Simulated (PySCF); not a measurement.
# The cost of calculations on C2H3BCl2O

C2H3BCl2O (SMILES O=CCB(Cl)Cl) has 9 atoms, and is taken here as neutral and with spin multiplicity 1. An NMR calculation at the B3LYP/pcSseg-2 level (272 basis functions) needed 64 s in PySCF, on 1 thread of an Arm Neoverse N1. Every run below took under five minutes.

Neighbour distances include: B–Cl 1.75 Å, C–O 1.20 Å, C–C 1.51 Å, B–C 1.57 Å. NMR calculations, run with PySCF 2.14.0 (with in-house routines). Settings: pcSseg-2 (272 functions); density fitting. Each run used 1 thread of an Arm Neoverse N1.

| Method | Mean C shielding (ppm) | Mean H shielding (ppm) | HOMO–LUMO gap (eV) | Wall time |
| --- | --- | --- | --- | --- |
| BP86 | 49.4 | 25.67 | 3.53 | 71 s |
| PBE | 49.0 | 25.59 | 3.49 | 74 s |
| B3LYP | 49.7 | 26.04 | 5.56 | 64 s |
| LC-ωPBE | 55.9 | 26.07 | 11.02 | 88 s |
| PBE0 | 54.9 | 25.87 | 5.99 | 61 s |

At the same numerical settings on the same kind of machine, PBE0 took about 0.83 times as long as PBE. A ratio under one can come from fewer iterations or a quieter host.

Each time is the wall time of a single run on a host shared with other jobs, which makes it rough. Results belong to these settings; their convergence is not shown here.
